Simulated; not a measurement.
# Timings for C4H20HfSi4: PBE, RPA@PBE and more

C4H20HfSi4 has 29 atoms, and is taken here as neutral and with spin multiplicity 1. A run at the RPA@PBE/def2-SVP level (260 basis functions) needed 23 s, on 4 threads of an Arm Neoverse V1, building on an earlier run. Every run below took under five minutes.

Neighbour distances include: Hf–Si 3.51 to 3.52 Å, Hf–C 2.21 Å, Si–C 1.87 Å, Si–H 1.50 Å. Single points, computed with an electronic-structure code. Settings: no search from other starts; core potential. Each one ran with 4 threads of an Arm Neoverse V1.

| Method | Basis | Energy (hartree) | Correlation energy (hartree) | HOMO–LUMO gap (eV) | Dipole (D) | Wall time | Notes |
| --- | --- | --- | --- | --- | --- | --- | --- |
| PBE-D4 | def2-SVP (260 functions) | −1369.13594 | – | 4.28 | – | 7.5 s | started from an earlier run |
| r²SCAN-D4 | def2-TZVP (432 functions) | −1370.36861 | – | 4.82 | – | 24 s | started from an earlier run |
| HF | def2-TZVP (432 functions) | −1366.43383 | – | 12.86 | 0.03 | 37 s | started from an earlier run; also forces |
| PBE0-D4 | def2-SVP (260 functions) | −1369.26838 | – | 6.46 | – | 12 s | started from an earlier run |
| ωB97M-V | def2-mTZVP (260 functions) | −1370.18025 | – | – | 0.02 | 86 s | unrestricted; also forces |
| B2PLYP | def2-TZVP (432 functions) | −1369.75982 | – | – | – | 42 s | 24 frozen orbitals; started from an earlier run |
| MP2 | def2-SVP (260 functions) | −1367.06295 | −1.22765 | – | – | 11 s | 24 frozen orbitals; started from an earlier run |
| RPA@PBE | def2-SVP (260 functions) | −1367.91219 | −2.18188 | – | – | 23 s | 24 frozen orbitals; started from an earlier run |

No ratio to PBE-D4/def2-SVP is drawn for the higher levels, because of different settings or a start from an earlier run.

The RPA@PBE/def2-SVP run was launched with `dft run in.yaml --threads 4 --pin off --events-out ev --progress --plain --max-ram 6963MiB`.

Each time is the wall time of a single run on a shared host, where other jobs can slow it. The times of the program are those of a development build of December 2026. Results belong to these settings; their convergence is not shown here.
